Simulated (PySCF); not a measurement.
# C7H11NSi2 at 2 levels of theory: results, times and hardware

C7H11NSi2 has 21 atoms, and is taken here as neutral and with spin multiplicity 1. An NMR calculation at the PBE0/pcSseg-1 level (239 basis functions) needed 61 s in PySCF, on 1 thread of an Arm Neoverse V1. Every run below took under five minutes.

Neighbour distances include: Si–Si 2.64 Å, Si–C 1.89 to 1.91 Å, C–N 1.33 to 1.34 Å, C–C 1.39 to 1.40 Å. NMR calculations, computed with PySCF 2.14.0 (with in-house routines). Settings: pcSseg-1 (239 functions); density fitting. Hardware for each run: 1 thread of an Arm Neoverse V1.

| Method | Mean C shielding (ppm) | Mean H shielding (ppm) | HOMO–LUMO gap (eV) | Wall time | Notes |
| --- | --- | --- | --- | --- | --- |
| PBE0 | 80.1 | 26.61 | 6.11 | 61 s | continuum solvent, chloroform |
| mPW1PW91 | 79.8 | 26.79 | 6.06 | 70 s |  |

No cost ratio is given, since the runs differ in settings.

Times are wall-clock times, each measured once on a host shared with other jobs, which makes it rough. Results belong to these settings; their convergence is not shown here.
